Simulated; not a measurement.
# What HF and r²SCAN cost for GeSiNH3Cl

GeSiNH3Cl (SMILES [SiH2][N][GeH][Cl]) has 7 atoms, and is taken here as neutral and with spin multiplicity 2. A run at the r²SCAN-D4/def2-SVP level (97 basis functions) finished in 3.6 s, on 2 threads of an Arm Neoverse V2. Every run below took under ten seconds.

Neighbour distances include: Ge–Cl 2.18 Å, Ge–N 1.84 Å, Si–N 1.62 Å, Ge–H 1.62 Å. Single points, computed with an electronic-structure code. Settings: unrestricted. Each run used 2 threads of an Arm Neoverse V2.
- r²SCAN-D4 (def2-SVP, 97 functions; no search from other starts): 3.6 s; energy −2882.59992 hartree
- HF (STO-3G, 44 functions): 1.1 s; energy −2847.38257 hartree

No cost ratio is given, since the runs differ in settings. ⟨S²⟩ of the unrestricted determinant reaches 1.29, against 0.75 for a pure spin state.

The r²SCAN-D4/def2-SVP run was launched with `dft run input.yaml --threads 2 --pin off --max-ram 4350MiB --events-out events.jsonl --progress --plain --runs-dir runs`.

Each time is the wall time of a single run on a host shared with other jobs, which makes it rough. The program was a development build of December 2026, and later builds may differ in speed. Unless noted, its times include a search for a lower state from other starts. The results hold for the settings shown, and need not be converged.
